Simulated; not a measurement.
```
Fe F Rb Na
1.0
    -0.04535    4.36350    4.24977
     4.27235    0.02587    4.17855
     4.32542    4.34534   -0.02719
Fe F Rb Na
1 6 2 1
Direct
  0.99865 0.99615 0.00632
  0.76526 0.22205 0.23161
  0.23252 0.77093 0.22080
  0.22201 0.78321 0.76814
  0.77075 0.22435 0.77532
  0.23327 0.22783 0.76980
  0.76972 0.76938 0.22189
  0.24566 0.24743 0.24759
  0.74718 0.75616 0.74564
  0.49978 0.49766 0.50317
```

The numbers come from plane-wave PAW DFT: r2SCAN, with U_eff = 3.55 eV on Fe d, V = 0.24 eV between Fe d and F p within 2.313 Å (all-electron-ortho-atomic projectors), no spin polarisation, 500 eV, 4×4×4 (shifted by 0, 0.5, 0 steps) k points, fermi-dirac occupations (width 0.1 eV). Nothing was relaxed. The cell carries a charge of -2 e on a uniform background.

The run allowed no spin; its state lies 116 meV an atom above another state solved here.

[The picture that belongs here is missing.]

Panels from left to right: valence density on a log scale, ELF, electrostatic potential, in the plane spanned by b and c at height 0.765 along a; atoms within 0.2 Å of the plane are lettered, and the cell is drawn twice along b. The fields are smooth PAW ones with compensation charges, not the true ones near nuclei; the deepest part of the potential is clipped and its zero is the program's own.

On a coarse grid of this plane the smooth valence density runs from 0.034 to 14 e/Å³ and the ELF reaches 0.88.

Origin: a strained cell with displaced atoms, so it need not be a known compound. Caveats: odd electron count without spin polarisation, so a magnetic state may lie lower; the k mesh is coarse if the cell is a metal; charged cell with a uniform background.

Cost: a run of the calculation behind this (10 atoms in its input) took 53 s on 2 threads of Arm Neoverse V2, with a peak memory of 1.1 GiB. Launch command: `dft run input.yaml --threads 2 --pin off --max-ram 5120MiB --backend cpu --events-out ev --progress --plain --runs-dir out`. The host was shared, so the time is rough. The program was a development build.
